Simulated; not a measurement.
# What PBE and r²SCAN cost for Co7

The system is a slab of composition Co7. A run at the r²SCAN level (7 atoms, 12×12×1 k mesh) needed 1.8 min, on 4 threads of an Arm Neoverse V1. Every run below took under five minutes.

Cell: 7 atoms, edges of 2.471, 2.471 and 27.132 Å, angles of 90°, 90° and 120°. Single points with forces and bands on a path, computed with an electronic-structure code. Settings: a 12×12×1 k mesh; spin-polarised. Hardware for each run: 4 threads of an Arm Neoverse V1.

| Method | Basis | Gap (eV) | Largest force (eV/Å) | Net moment (μB) | Wall time | Notes |
| --- | --- | --- | --- | --- | --- | --- |
| PBE | PAW, 420 eV | none | 0.367 | 11.90 | 49 s | also fields on a grid |
| RPBE | PAW, 420 eV | none | 0.380 | 11.97 | 50 s | also fields on a grid |
| r²SCAN | PAW, 500 eV | none | 0.496 | 12.46 | 1.8 min |  |

No ratio to PBE is drawn for r²SCAN, since the runs differ in settings.

The r²SCAN run was launched with `dft run input.yaml --threads 4 --pin off --max-ram 11264MiB --backend cpu --events-out ev --progress --plain --runs-dir out`.

Times are wall-clock times, each measured once on a host shared with other jobs, which makes it rough. The times of the program are those of a development build of December 2026. With spin, its times can include a search for a lower state. Some runs may not have reached the lowest state. Results belong to these settings; their convergence is not shown here.
